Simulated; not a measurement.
# CH3AlZn: results and run times by method

CH3AlZn has 6 atoms, and is taken here as neutral and with spin multiplicity 3, which need not be its ground state. A run at the r²SCAN-D4/def2-SVP level (78 basis functions) needed 5.1 s, on 1 thread of an Arm Neoverse V1. Every run below took under a minute.

Neighbour distances: Zn–Al 2.64 Å, Al–C 1.98 Å, Al–H 1.65 Å, C–H 1.09 Å. Single points, computed with an electronic-structure code. Settings: unrestricted. Each one ran with 1 thread of an Arm Neoverse V1.

| Method | Basis | Energy (hartree) | Wall time | Notes |
| --- | --- | --- | --- | --- |
| r²SCAN-D4 | def2-SVP (78 functions) | −2061.17713 | 5.1 s | no search from other starts |
| HF | STO-3G (35 functions) | −2035.51970 | 24 s |  |

No cost ratio is given, since the runs differ in settings. ⟨S²⟩ of the unrestricted determinant reaches 3.24, against 2.00 for a pure spin state.

The r²SCAN-D4/def2-SVP run was launched with `dft run input.yaml --threads 1 --pin off --max-ram 2610MiB --events-out events.jsonl --progress --plain --runs-dir runs`.

Each time is the wall time of a single run on a host shared with other jobs, which makes it rough. The program was a development build of December 2026, and later builds may differ in speed. Unless noted, its times include a search for a lower state from other starts. The results hold for the settings shown, and need not be converged.
